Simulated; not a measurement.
# The cost of calculations on Ir2ZnAl

The system is a crystal of composition Ir2ZnAl. A relaxation of cell and atoms at the r²SCAN level (4 atoms, 14×14×14 k mesh) finished in 2.0 min, on 1 thread of an Arm Neoverse V1. Every run below took under five minutes.

Starting cell: 4 atoms, space group Fm-3m, edges of 4.275 Å, angles of 60°, 13.81 Å³ per atom. Relaxations of cell and atoms, run with an electronic-structure code. Settings: a 14×14×14 k mesh; no spin polarisation.

| Method | Basis | Relaxed volume (Å³/atom) | Gap (eV) | Wall time | Hardware |
| --- | --- | --- | --- | --- | --- |
| PBE | PAW, 420 eV | 13.80 | none | 17 s | 1 thread, Intel Xeon 6975P-C (Granite Rapids) |
| r²SCAN | PAW, 500 eV | 13.44 | none | 2.0 min | 1 thread, Arm Neoverse V1 |

No cost ratio is given, since the runs differ in hardware and settings.

The r²SCAN run was launched with `dft run input.yaml --threads 1 --pin off --max-ram 2560MiB --backend cpu --events-out ev --progress --plain --runs-dir out`.

Each time is the wall time of a single run on a host shared with other jobs, which makes it rough. The times of the program are those of a development build of December 2026. Results belong to these settings; their convergence is not shown here.
